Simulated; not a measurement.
# What PBEsol and r²SCAN cost for CaBr2

The system is a crystal of composition CaBr2. A relaxation of cell and atoms at the r²SCAN+rVV10 level (6 atoms, 6×6×6 k mesh) needed 80 s, on 2 threads of an Arm Neoverse V2. Every run below took under five minutes.

Starting cell: 6 atoms, space group I-42d, edges of 6.283 Å, angles of 110.9°, 110.9° and 106.7°, 31.77 Å³ per atom. Relaxation of cell and atoms, computed with an electronic-structure code. Settings: plane waves to 500 eV with PAW; a 6×6×6 k mesh; no spin polarisation. r²SCAN+rVV10 took 80 s on 2 threads of an Arm Neoverse V2. Result: relaxed volume 31.39 Å³/atom, gap 4.05 eV.

Starting cell: 6 atoms, space group P1, edges of 6.304, 6.351 and 6.262 Å, angles of 111.5°, 109.9° and 106.4°, 32.37 Å³ per atom. Relaxation of cell and atoms, run with an electronic-structure code. Further output: fields on a grid. Settings: plane waves to 420 eV with PAW; a 4×4×4 k mesh; no spin polarisation. PBEsol took 1.9 min on 2 threads of an Arm Neoverse V2. Result: relaxed volume 34.69 Å³/atom, gap 4.58 eV.

The r²SCAN+rVV10 run was launched with `dft run input.yaml --threads 2 --pin off --max-ram 2211MiB --backend cpu --events-out ev --progress --plain --runs-dir out`.

Times are wall-clock times, each measured once on a host shared with other jobs, which makes it rough. The program was a development build of December 2026, and later builds may differ in speed. Gaps are read on the k mesh, which can miss the band edges. The results hold for the settings shown, and need not be converged.
